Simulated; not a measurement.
# Timings for C4H5NOS: r²SCAN, CCSD(T) and more

C4H5NOS (SMILES Oc1ccn(S)c1) has 12 atoms, and is taken here as neutral and with spin multiplicity 1. A run at the CCSD(T)/def2-SVP level (127 basis functions) finished in 46 s, on 2 threads of an Intel Xeon at 2.5 GHz (Skylake/Cascade Lake). Every run below took under a minute.

Neighbour distances include: N–S 1.71 Å, C–O 1.36 Å, C–N 1.38 to 1.40 Å, C–C 1.39 to 1.43 Å. Single points, computed with an electronic-structure code. Each run used 2 threads of an Intel Xeon at 2.5 GHz (Skylake/Cascade Lake).
- MP2 (def2-TZVPP, 298 functions; 11 frozen orbitals): 34 s; energy −682.54398 hartree, correlation energy −1.25216 hartree
- CCSD(T) (def2-SVP, 127 functions; 11 frozen orbitals): 46 s; energy −681.91515 hartree, correlation energy −1.08629 hartree

No ratio is drawn from the two times, since the runs differ in settings.

Another geometry was used too. Neighbour distances include: N–S 1.70 Å, C–O 1.36 Å, C–N 1.36 to 1.38 Å, C–C 1.36 to 1.42 Å. Single point, computed with an electronic-structure code. Settings: def2-SVP (127 functions); no search from other starts. r²SCAN-D4 took 4.5 s on 2 threads of an Intel Xeon at 2.5 GHz (Skylake/Cascade Lake). Result: energy −683.03912 hartree, HOMO–LUMO gap 4.21 eV.

The CCSD(T)/def2-SVP run was launched with `dft run input.yaml --threads 2 --pin off --max-ram 5220MiB --events-out events.jsonl --progress --plain --runs-dir runs`.

Times are wall-clock times, each measured once on a host shared with other jobs, which makes it rough. The times of the program are those of a development build of December 2026. Unless noted, its times include a search for a lower state from other starts. Results belong to these settings; their convergence is not shown here.
